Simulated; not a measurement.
# Lu2N3 at 2 levels of theory: results, times and hardware

The system is a crystal of composition Lu2N3. A run at the r²SCAN level (10 atoms, 12×12×4 k mesh) needed 3.2 min, on 1 thread of an Arm Neoverse N1. Every run below took under five minutes.

Cell: 10 atoms, space group P6_3/mmc, edges of 3.399, 3.399 and 13.189 Å, angles of 90°, 90° and 120°, 13.19 Å³ per atom. Single points with forces and stress, computed with an electronic-structure code. Settings: no spin polarisation. Each one ran with 1 thread of an Arm Neoverse N1.
- PBE (plane waves to 420 eV with PAW; 6×6×2 mesh): 18 s; no gap, pressure 0.1 GPa, largest force 0.038 eV/Å
- r²SCAN (plane waves to 500 eV with PAW; 12×12×4 mesh): 3.2 min; no gap, pressure −3.0 GPa, largest force 0.113 eV/Å

No cost ratio is given, since the runs differ in settings.

The r²SCAN run was launched with `dft run input.yaml --threads 1 --pin off --max-ram 2560MiB --backend cpu --events-out ev --progress --plain --runs-dir out`.

Times are wall-clock times, each measured once on a shared host, where other jobs can slow it. The program was a development build of December 2026, and later builds may differ in speed. Results belong to these settings; their convergence is not shown here.
